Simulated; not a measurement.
# How long does r²SCAN take for Mg11Co21O32?

The system is a periodic cell of composition Mg11Co21O32. A run at the r²SCAN level (64 atoms, 1×1×1 shifted k mesh) took 42 s, on one NVIDIA H100 GPU and 4 threads of an AMD EPYC 7R13 (Zen 3). Every run below took under a minute.

Cell: 64 atoms, space group P1, edges of 8.352 Å, angles of 90°, 9.10 Å³ per atom. Single points with forces, populations and analysis of states, computed with an electronic-structure code. Settings: a 1×1×1 shifted k mesh; spin-polarised; symmetry off. Hardware for each run: one NVIDIA H100 GPU and 4 threads of an AMD EPYC 7R13 (Zen 3).

| Method | Basis | Gap (eV) | Largest force (eV/Å) | Net moment (μB) | Wall time | Notes |
| --- | --- | --- | --- | --- | --- | --- |
| PBEsol | PAW, 420 eV | 0.02 | 1.989 | 3.29 | 48 s | also stress |
| r²SCAN | PAW, 500 eV | 0.87 | – | 3.00 | 42 s | also fields on a grid |

No ratio is drawn from the two times, since the runs differ in settings. The forces show that the atoms are well away from equilibrium.

The r²SCAN run was launched with `dft run in.yaml --threads 4 --pin off --max-ram 61750MiB --runs-dir r --events-out ev --progress --plain --backend cuda --devices 0, --max-vram 37GiB`.

Times are wall-clock times, each measured once on a shared host, where other jobs can slow it. Other jobs may have used the GPU too. The program was a development build of December 2026, and later builds may differ in speed. With spin, its times can include a search for a lower state. Gaps are read on the k mesh, which can miss the band edges. The 1×1×1 mesh is coarse, and a denser one would cost more. Results belong to these settings; their convergence is not shown here.
